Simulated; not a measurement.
# What PBE and r²SCAN cost for LaAgSeO

The system is a crystal of composition LaAgSeO. A relaxation of cell and atoms at the r²SCAN level (8 atoms, 4×4×2 k mesh) took 2.5 min, on 1 thread of an Arm Neoverse V2.

Starting cell: 8 atoms, space group P4/nmm, edges of 4.176, 4.176 and 9.319 Å, angles of 90°, 20.31 Å³ per atom. Relaxation of cell and atoms, run with an electronic-structure code. Further output: fields on a grid. Settings: plane waves to 500 eV with PAW; a 4×4×2 k mesh; no spin polarisation. r²SCAN took 2.5 min on 1 thread of an Arm Neoverse V2. Result: relaxed volume 20.06 Å³/atom, gap 1.67 eV.

Another cell: 8 atoms, space group P4/nmm, edges of 4.145, 4.145 and 9.251 Å, angles of 90°, 19.87 Å³ per atom. Single point with forces and stress, run with an electronic-structure code. Settings: plane waves to 420 eV with PAW; a 4×4×2 k mesh; no spin polarisation. PBE took 14 s on 1 thread of an Arm Neoverse N1. Result: gap 1.27 eV, pressure 0.5 GPa, largest force 0.794 eV/Å.

The forces show that the atoms are well away from equilibrium.

The r²SCAN run was launched with `dft run input.yaml --threads 1 --pin off --max-ram 2560MiB --backend cpu --events-out ev --progress --plain --runs-dir out`.

Each time is the wall time of a single run on a host shared with other jobs, which makes it rough. The program was a development build of December 2026, and later builds may differ in speed. Gaps are read on the k mesh, which can miss the band edges. The results hold for the settings shown, and need not be converged.
